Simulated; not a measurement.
# What PBEsol and r²SCAN cost for Be3WN4

The system is a crystal of composition Be3WN4. A relaxation of cell and atoms at the r²SCAN+rVV10 level (8 atoms, 6×6×6 k mesh) took 12 s, on 4 threads of an Arm Neoverse V2.

Starting cell: 8 atoms, space group I-43m, edges of 4.438 Å, angles of 109.5°, 8.41 Å³ per atom. Relaxation of cell and atoms, run with an electronic-structure code. Further output: fields on a grid. Settings: plane waves to 500 eV with PAW; a 6×6×6 k mesh; no spin polarisation. r²SCAN+rVV10 took 12 s on 4 threads of an Arm Neoverse V2. Result: relaxed volume 8.58 Å³/atom, gap 2.00 eV.

Starting cell: 8 atoms, edges of 4.409, 4.538 and 4.398 Å, angles of 109°, 107.9° and 110.5°, 8.56 Å³ per atom. Relaxation of cell and atoms, computed with an electronic-structure code. Settings: plane waves to 420 eV with PAW; a 6×6×6 k mesh; no spin polarisation. PBEsol took 2.9 min on 4 threads of an Arm Neoverse V2. Result: relaxed volume 8.80 Å³/atom, gap 0.96 eV.

The r²SCAN+rVV10 run was launched with `dft run input.yaml --threads 4 --pin off --max-ram 4608MiB --backend cpu --events-out ev --progress --plain --runs-dir out`.

Each time is the wall time of a single run on a shared host, where other jobs can slow it. The program was a development build of December 2026, and later builds may differ in speed. Gaps are read on the k mesh, which can miss the band edges. Results belong to these settings; their convergence is not shown here.
